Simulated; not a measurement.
# What PBE and CCSD(T) cost for VH2Cl2

VH2Cl2 has 5 atoms, and is taken here as neutral and with spin multiplicity 2. A run at the CCSD(T)/def2-TZVPP level (176 basis functions) finished in 3.1 min, on 4 threads of an Intel Xeon Platinum 8488C (Sapphire Rapids), building on an earlier run. Every run below took under five minutes.

Neighbour distances: V–Cl 2.13 Å, V–H 1.62 Å. Single points, computed with an electronic-structure code. Settings: unrestricted; no search from other starts. Each run used 4 threads of an Intel Xeon Platinum 8488C (Sapphire Rapids).

| Method | Basis | Energy (hartree) | Correlation energy (hartree) | Dipole (D) | Wall time | Notes |
| --- | --- | --- | --- | --- | --- | --- |
| PBE-D4 | def2-TZVP (131 functions) | −1865.09953 | – | – | 1.4 s | started from an earlier run |
| revPBE-D4 | def2-TZVP (131 functions) | −1865.44199 | – | – | 1.2 s | started from an earlier run |
| B97M-V | def2-TZVP (131 functions) | −1865.22058 | – | – | 4.8 s | started from an earlier run |
| r²SCAN-D4 | def2-TZVP (131 functions) | −1865.60645 | – | 0.72 | 3.2 s | started from an earlier run; also forces |
| HF | 6-31G (57 functions) | −1862.88873 | – | – | 0.95 s |  |
| CAM-B3LYP-D4 | def2-TZVP (131 functions) | −1865.74192 | – | – | 4.4 s | started from an earlier run |
| PBE0-D4 | def2-TZVP (131 functions) | −1865.16389 | – | – | 4.1 s | started from an earlier run |
| ωB97M-V | def2-TZVP (131 functions) | −1865.55024 | – | – | 14 s | started from an earlier run |
| MP2 | def2-TZVP (131 functions) | −1863.85598 | −0.77697 | – | 1.9 s | 15 frozen orbitals; started from an earlier run |
| RPA@PBE | def2-TZVP (131 functions) | −1864.29936 | −1.32763 | – | 2.0 s | 15 frozen orbitals; started from an earlier run |
| CCSD(T) | def2-TZVPP (176 functions) | −1864.05122 | −0.96698 | – | 3.1 min | 15 frozen orbitals; started from an earlier run |

No ratio to PBE-D4/def2-TZVP is drawn for the higher levels, because of different settings or a start from an earlier run. ⟨S²⟩ of the unrestricted determinant reaches 1.51, against 0.75 for a pure spin state. The T1 diagnostic reaches 0.053, so coupled cluster is less dependable here than usual.

The CCSD(T)/def2-TZVPP run was launched with `dft run in.yaml --threads 4 --pin off --events-out ev --progress --plain --max-ram 3916MiB`.

Each time is the wall time of a single run on a shared host, where other jobs can slow it. The times of the program are those of a development build of December 2026. Results belong to these settings; their convergence is not shown here.
